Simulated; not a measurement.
# The cost of calculations on CH4OS

CH4OS has 7 atoms, and is taken here as neutral and with spin multiplicity 1. A run at the CCSD(T)/def2-TZVPP level (160 basis functions) needed 16 s, on 2 threads of an Arm Neoverse V2. Every run below took under a minute.

Neighbour distances include: S–O 1.71 Å, C–S 1.61 Å, S–H 1.35 Å, O–H 0.97 Å. Single points, computed with an electronic-structure code. Settings: def2-TZVPP (160 functions). Each one ran with 2 threads of an Arm Neoverse V2.
- PBE-D4: 1.1 s; energy −513.61306 hartree
- r²SCAN-D4: 2.2 s; energy −513.82123 hartree
- B3LYP-D4: 1.4 s; energy −513.93572 hartree
- PBE0-D4: 1.4 s; energy −513.64234 hartree, HOMO–LUMO gap 6.34 eV
- ωB97M-V: 4.5 s; energy −513.83403 hartree
- CCSD(T) (7 frozen orbitals): 16 s; energy −513.21408 hartree, correlation energy −0.66882 hartree

At the same numerical settings on the same kind of machine, r²SCAN-D4 took about 2.0 times as long as PBE-D4, ωB97M-V about 4.1 times and CCSD(T) about 15 times.

The CCSD(T) run was launched with `dft run in.yaml --threads 2 --pin off --events-out ev --progress --plain --max-ram 4352MiB`.

Times are wall-clock times, each measured once on a shared host, where other jobs can slow it. The times of the program are those of a development build of December 2026. Unless noted, its times include a search for a lower state from other starts. Results belong to these settings; their convergence is not shown here.
